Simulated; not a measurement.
# C2H6GaGeN: results and run times by method

C2H6GaGeN (SMILES [CH3][GaH][GeH2][C]#N) has 11 atoms, and is taken here as neutral and with spin multiplicity 1. A run at the CCSD(T)/def2-TZVPP level (273 basis functions) finished in 6.0 s, on one NVIDIA H100 GPU and 2 threads of an AMD EPYC 7R13 (Zen 3). Every run below took under ten seconds.

Neighbour distances include: Ga–Ge 2.46 Å, Ge–C 1.93 Å, Ga–C 1.96 Å, C–N 1.15 Å. Single points, computed with an electronic-structure code. Hardware for each run: one NVIDIA H100 GPU and 2 threads of an AMD EPYC 7R13 (Zen 3).

| Method | Basis | Energy (hartree) | Correlation energy (hartree) | HOMO–LUMO gap (eV) | Dipole (D) | Wall time | Notes |
| --- | --- | --- | --- | --- | --- | --- | --- |
| PBE-D4 | def2-TZVPP (273 functions) | −4135.69706 | – | 3.77 | 4.15 | 1.9 s | also forces |
| r²SCAN-D4 | def2-TZVPP (273 functions) | −4136.37439 | – | 4.24 | 4.22 | 1.8 s | also forces |
| PBE0-D4 | def2-TZVPP (273 functions) | −4135.79955 | – | 5.62 | – | 1.5 s |  |
| ωB97M-V | def2-TZVPP (273 functions) | −4136.19254 | – | 9.35 | 4.27 | 2.8 s | also forces |
| ωB97X-V | def2-TZVPP (273 functions) | −4136.06508 | – | 9.73 | – | 2.2 s |  |
| B2PLYP | def2-TZVPP (273 functions) | −4135.62833 | – | – | – | 2.2 s | 21 frozen orbitals |
| MP2 | def2-QZVPP (529 functions) | −4133.97720 | −1.54371 | – | – | 6.5 s | 21 frozen orbitals |
| CCSD(T) | def2-TZVPP (273 functions) | −4133.41396 | −1.06798 | – | – | 6.0 s | 21 frozen orbitals |

No ratio to PBE-D4/def2-TZVPP is drawn for the higher levels, because of different settings or a GPU on a shared host.

The CCSD(T)/def2-TZVPP run was launched with `dft run in.yaml --threads 2 --pin off --events-out ev --progress --plain --max-ram 22528MiB --backend cuda --devices 0, --max-vram 18GiB`.

Times are wall-clock times, each measured once on a shared host, where other jobs can slow it. Other jobs may have used the GPU too. The program was a development build of December 2026, and later builds may differ in speed. Unless noted, its times include a search for a lower state from other starts. Results belong to these settings; their convergence is not shown here.
